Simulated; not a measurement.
# AlP2: results and run times by method

The system is a crystal of composition AlP2. A run at the r²SCAN level (12 atoms, 6×6×6 k mesh) needed 17 s, on 1 thread of an Intel Xeon Platinum 8488C (Sapphire Rapids).

Cell: 12 atoms, space group Pa-3, edges of 5.963 Å, angles of 90°, 17.67 Å³ per atom. Single points with forces and stress, computed with an electronic-structure code. Settings: no spin polarisation. Hardware for each run: 1 thread of an Intel Xeon Platinum 8488C (Sapphire Rapids).
- PBE (plane waves to 420 eV with PAW; 4×4×4 mesh): 4.1 s; no gap, pressure 0.0 GPa, largest force 0.022 eV/Å
- r²SCAN (plane waves to 500 eV with PAW; 6×6×6 mesh): 17 s; no gap, pressure −0.9 GPa, largest force 0.204 eV/Å

No ratio is drawn from the two times, since the runs differ in settings.

The r²SCAN run was launched with `dft run input.yaml --threads 1 --pin off --max-ram 2560MiB --backend cpu --events-out ev --progress --plain --runs-dir out`.

Times are wall-clock times, each measured once on a host shared with other jobs, which makes it rough. The times of the program are those of a development build of December 2026. The results hold for the settings shown, and need not be converged.
